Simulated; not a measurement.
Be13O13: results and run times by method

Be13O13 has 26 atoms, and is taken here as neutral and with spin multiplicity 1. A run at the CCSD(T)/def2-SVP level (299 basis functions) took 86 s, on one NVIDIA H100 GPU and 2 threads of an AMD EPYC 7R13 (Zen 3), building on an earlier run.

Neighbour distances: Be–O 1.43 to 1.72 Å, Be–Be 2.03 to 2.28 Å. Single points, run with an electronic-structure code. Settings: no search from other starts. Each one ran with one NVIDIA H100 GPU and 2 threads of an AMD EPYC 7R13 (Zen 3).

Method     Basis                      Energy (hartree)  Correlation energy (hartree)  HOMO–LUMO gap (eV)  Dipole (D)  Wall time  Notes
PBE-D4     def2-SVP (299 functions)   −1169.20080       –                             4.93                –           4.4 s      started from an earlier run
r²SCAN-D4  def2-TZVP (650 functions)  −1171.46237       –                             5.40                –           6.0 s      density fitting; started from an earlier run
HF         6-31G (234 functions)      −1165.18835       –                             14.31               –           2.0 s
B3LYP-D4   6-31G (234 functions)      −1171.50456       –                             6.81                –           3.0 s
HSE06-D4   def2-TZVP (650 functions)  −1170.59221       –                             6.15                1.96        8.5 s      density fitting; started from an earlier run; also forces
PBE0-D4    def2-SVP (299 functions)   −1169.24240       –                             7.28                –           5.5 s      started from an earlier run
RPA@PBE    def2-SVP (299 functions)   −1168.23512       −4.03782                      –                   –           6.0 s      13 frozen orbitals; started from an earlier run
CCSD(T)    def2-SVP (299 functions)   −1167.26420       −2.86142                      –                   –           86 s       13 frozen orbitals; started from an earlier run

No ratio to PBE-D4/def2-SVP is drawn for the higher levels, because of different settings or a start from an earlier run.

Another geometry was used too. Neighbour distances: Be–O 1.26 to 2.01 Å, Be–Be 1.92 to 2.39 Å. The geometry need not be a minimum. Single point with forces, computed with an electronic-structure code. Settings: pcseg-2 (585 functions); density fitting. MP2 (13 frozen orbitals) took 11 s on one NVIDIA H100 GPU and 2 threads of an AMD EPYC 7R13 (Zen 3). Result: energy −1169.02252 hartree, correlation energy −3.64794 hartree.

The CCSD(T)/def2-SVP run was launched with:
    dft run in.yaml --threads 2 --pin off --events-out ev --progress --plain --max-ram 22528MiB --backend cuda --devices 0, --max-vram 18GiB

Times are wall-clock times, each measured once on a host shared with other jobs, which makes it rough. Other jobs may have used the GPU too. The program was a development build of December 2026, and later builds may differ in speed. Unless noted, its times include a search for a lower state from other starts. The results hold for the settings shown, and need not be converged.
